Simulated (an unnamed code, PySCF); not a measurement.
# The cost of calculations on C5H6N2S

C5H6N2S (SMILES N=Cc1ccc(N)s1) has 14 atoms, and is taken here as neutral and with spin multiplicity 1. A run at the CCSD(T)/def2-SVP level (146 basis functions) needed 34 s in the unnamed code, on 4 threads of an Arm Neoverse V1.

Neighbour distances include: C–S 1.74 to 1.76 Å, C–N 1.28 to 1.38 Å, C–C 1.38 to 1.45 Å, N–H 1.01 to 1.02 Å. Single points, run with the unnamed code. Each one ran with 4 threads of an Arm Neoverse V1.
- MP2 (def2-TZVPP, 343 functions; 12 frozen orbitals): 13 s; energy −700.72502 hartree, correlation energy −1.37632 hartree
- CCSD(T) (def2-SVP, 146 functions; 12 frozen orbitals): 34 s; energy −700.07920 hartree, correlation energy −1.21206 hartree

No ratio is drawn from the two times, since the runs differ in settings.

Another geometry was used too. Neighbour distances include: C–S 1.73 to 1.76 Å, C–N 1.26 to 1.37 Å, C–C 1.37 to 1.44 Å, N–H 1.01 to 1.02 Å. NMR calculation with field gradients and a triplet excitation, computed with PySCF 2.14.0 (with in-house routines). Settings: pcSseg-1 (173 functions); density fitting; PBE0. Result: mean C shielding 45.4 ppm, mean H shielding 25.30 ppm, HOMO–LUMO gap 4.79 eV.

Another geometry was used too. Neighbour distances include: C–S 1.73 to 1.75 Å, C–N 1.27 to 1.37 Å, C–C 1.37 to 1.43 Å, N–H 1.01 to 1.02 Å. Single point, computed with the unnamed code. Settings: def2-SVP (146 functions); no search from other starts. r²SCAN-D4 took 2.0 s on 4 threads of an Arm Neoverse V1. Result: energy −701.26735 hartree.

The CCSD(T)/def2-SVP run was launched with `dft run input.yaml --threads 4 --pin off --max-ram 7830MiB --events-out events.jsonl --progress --plain --runs-dir runs`.

Times are wall-clock times, each measured once on a host shared with other jobs, which makes it rough. The unnamed code was a development build of December 2026, and later builds may differ in speed. Unless noted, its times include a search for a lower state from other starts. The results hold for the settings shown, and need not be converged.
